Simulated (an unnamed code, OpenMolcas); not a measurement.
# How long does CCSD(T) take for C2H5AlF?

C2H5AlF (SMILES [CH2][Al]([CH3])[F]) has 9 atoms, and is taken here as neutral and with spin multiplicity 2. A run at the CCSD(T)/def2-TZVPP level (205 basis functions) finished in 2.1 min in the unnamed code, on 4 threads of an AMD EPYC 7B13 (Zen 3).

Neighbour distances: Al–F 1.66 Å, Al–C 1.92 to 1.94 Å, C–H 1.09 Å. Single points, computed with the unnamed code. Settings: unrestricted.

| Method | Basis | Energy (hartree) | Correlation energy (hartree) | Dipole (D) | Wall time | Hardware | Notes |
| --- | --- | --- | --- | --- | --- | --- | --- |
| BLYP-D4 | def2-TZVPP (205 functions) | −421.57358 | – | – | 2.6 s | 4 threads, AMD EPYC 7B13 (Zen 3) |  |
| revPBE-D4 | def2-TZVPP (205 functions) | −421.51016 | – | – | 2.3 s | 4 threads, AMD EPYC 7B13 (Zen 3) |  |
| B97M-V | def2-TZVPP (205 functions) | −421.51873 | – | – | 7.5 s | 4 threads, AMD EPYC 7B13 (Zen 3) |  |
| r²SCAN-D4 | def2-TZVPP (205 functions) | −421.49753 | – | 1.90 | 4.9 s | 4 threads, AMD EPYC 7B13 (Zen 3) | also forces |
| HF | def2-SVP (85 functions) | −419.83970 | – | – | 3.9 s | 1 thread, Arm Neoverse V1 |  |
| BHLYP-D4 | def2-TZVPP (205 functions) | −421.53754 | – | – | 3.5 s | 4 threads, AMD EPYC 7B13 (Zen 3) |  |
| HSE06-D4 | def2-TZVPP (205 functions) | −421.28759 | – | – | 3.4 s | 4 threads, AMD EPYC 7B13 (Zen 3) |  |
| PBE0-D4 | def2-TZVPP (205 functions) | −421.30318 | – | – | 3.1 s | 4 threads, AMD EPYC 7B13 (Zen 3) |  |
| PBE-QIDH | def2-TZVPP (205 functions) | −421.18937 | – | – | 3.9 s | 4 threads, AMD EPYC 7B13 (Zen 3) | 8 frozen orbitals |
| MP2 | def2-QZVPP (391 functions) | −420.85812 | −0.69924 | – | 13 s | 4 threads, AMD EPYC 7B13 (Zen 3) | 8 frozen orbitals |
| RPA@PBE | def2-TZVPP (205 functions) | −421.17627 | −1.07585 | – | 4.8 s | 4 threads, AMD EPYC 7B13 (Zen 3) | 8 frozen orbitals |
| CCSD(T) | def2-TZVPP (205 functions) | −420.84810 | −0.70520 | – | 2.1 min | 4 threads, AMD EPYC 7B13 (Zen 3) | 8 frozen orbitals |

No ratio to BLYP-D4/def2-TZVPP is drawn for the higher levels, because of different settings or searches for a lower state.

The geometry is the same as above. Single points, computed with OpenMolcas 26.06. Settings: def2-SVP (85 functions). Hardware for each run: 1 thread of an Intel Xeon Platinum 8259CL (Cascade Lake).

| Method | Energy (hartree) | Dipole (D) | Notes |
| --- | --- | --- | --- |
| PBE | −420.95183 | 1.82 | unrestricted; also forces |
| r²SCAN | −421.18907 | 1.86 | unrestricted |
| HF | −419.83970 | 2.04 | unrestricted; also forces |
| B3LYP | −421.33084 | 1.89 | unrestricted; also forces |
| CCSD(T) | −420.39756 | – | 8 frozen orbitals; restricted open-shell |

At the same numerical settings on the same kind of machine, B3LYP took about as long as PBE. No ratio to PBE is drawn for r²SCAN or CCSD(T), since the runs differ in settings.

The CCSD(T)/def2-TZVPP run was launched with `dft run in.yaml --threads 4 --pin off --events-out ev --progress --plain --max-ram 10444MiB`.

Each time is the wall time of a single run on a shared host, where other jobs can slow it. The unnamed code was a development build of December 2026, and later builds may differ in speed. Unless noted, its times include a search for a lower state from other starts. The results hold for the settings shown, and need not be converged.
